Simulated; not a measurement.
What PBEsol and r²SCAN cost for La8Ga3Al5O24

The system is a periodic cell of composition La8Ga3Al5O24. A run at the r²SCAN level (40 atoms, 1×1×1 shifted k mesh) finished in 13 s, on 7 threads of an Arm Neoverse V2. Every run below took under five minutes.

Starting cell: 40 atoms, space group P1, edges of 7.614 Å, angles of 90°, 11.04 Å³ per atom. Relaxation of the atoms and part of the cell, computed with an electronic-structure code. Further output: populations. Settings: plane waves to 420 eV with PAW; a 1×1×1 shifted k mesh; no spin polarisation; symmetry off. PBEsol took 69 s on 7 threads of an Arm Neoverse V2. Result: relaxed volume 11.15 Å³/atom, gap 4.55 eV.

Another cell: 40 atoms, space group P-1, edges of 7.640 Å, angles of 90°, 11.15 Å³ per atom. Single point with forces, populations and analysis of states, computed with an electronic-structure code. Settings: plane waves to 500 eV with PAW; a 1×1×1 shifted k mesh; no spin polarisation; symmetry off. r²SCAN took 13 s on 7 threads of an Arm Neoverse V2. Result: gap 5.18 eV, largest force 0.142 eV/Å.

The r²SCAN run was launched with:
    dft run in.yaml --threads 7 --pin off --max-ram 13300MiB --runs-dir r --events-out ev --progress --plain

Times are wall-clock times, each measured once on a host shared with other jobs, which makes it rough. The program was a development build of December 2026, and later builds may differ in speed. Gaps are read on the k mesh, which can miss the band edges. The 1×1×1 mesh is coarse, and a denser one would cost more. The results hold for the settings shown, and need not be converged.
